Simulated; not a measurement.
# How long does PBE0 take for C8H19BO2?

C8H19BO2 (SMILES CCCCCCCCB(O)O) has 30 atoms, and is taken here as neutral and with spin multiplicity 3, which need not be its ground state. A run at the PBE0-D4/def2-TZVP level (455 basis functions) finished in 92 s, on 4 threads of an Arm Neoverse V1. Every run below took under five minutes.

Neighbour distances include: B–O 1.37 Å, C–C 1.52 to 1.53 Å, B–C 1.57 Å, O–H 0.96 Å. Single points, run with an electronic-structure code. Settings: def2-TZVP (455 functions); unrestricted; no search from other starts. Each one ran with 4 threads of an Arm Neoverse V1.

| Method | Energy (hartree) | Wall time | Notes |
| --- | --- | --- | --- |
| PBE-D4 | −491.01566 | 62 s | started from an earlier run |
| PBE0-D4 | −491.05571 | 92 s |  |

No cost ratio is given, since the runs differ in settings.

The PBE0-D4 run was launched with `dft run in.yaml --threads 4 --pin off --events-out ev --progress --plain --max-ram 6963MiB`.

Times are wall-clock times, each measured once on a shared host, where other jobs can slow it. The program was a development build of December 2026, and later builds may differ in speed. Results belong to these settings; their convergence is not shown here.
